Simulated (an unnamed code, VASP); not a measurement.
# AcP: results and run times by method

The system is a crystal of composition AcP. A run at the r²SCAN level (2 atoms, 10×10×10 k mesh) finished in 9.8 min in VASP, with 1 MPI rank on an AMD EPYC (Zen 5).

Cell: 2 atoms, space group P-6m2, edges of 4.280, 4.280 and 3.912 Å, angles of 90°, 90° and 120°, 31.02 Å³ per atom. Single points with forces, stress and fields on a grid, computed with VASP 6.6.1. Settings: a 10×10×10 k mesh; no spin polarisation.

| Method | Basis | Gap (eV) | Pressure (GPa) | Wall time | Hardware |
| --- | --- | --- | --- | --- | --- |
| PBE | PAW (Ac, P), 500 eV | 0.13 | 0.0 | 36 s | 1 MPI rank, Intel Xeon |
| PBEsol | PAW (Ac, P), 500 eV | 0.13 | −2.2 | 35 s | 1 MPI rank, Intel Xeon |
| r²SCAN | PAW (Ac, P), 800 eV | 0.10 | 0.3 | 9.8 min | 1 MPI rank, AMD EPYC (Zen 5) |

No ratio to PBE is drawn for r²SCAN, since the runs differ in hardware and settings. The time of r²SCAN includes a first step with PBE, which took 2.1 min.

Starting cell: 2 atoms, space group P-6m2, edges of 4.344, 4.344 and 3.968 Å, angles of 90°, 90° and 120°, 32.42 Å³ per atom. Relaxation at fixed volume, run with the unnamed code. Further output: fields on a grid. Settings: plane waves to 600 eV with PAW; a 10×10×10 k mesh; no spin polarisation. r²SCAN result: no gap.

Each step of the r²SCAN (VASP) run was launched with `mpirun -np 1 vasp_std > vasp.out`.

Each time is the wall time of a single run on a shared host, where other jobs can slow it. Gaps are read on the k mesh, which can miss the band edges. Results belong to these settings; their convergence is not shown here.
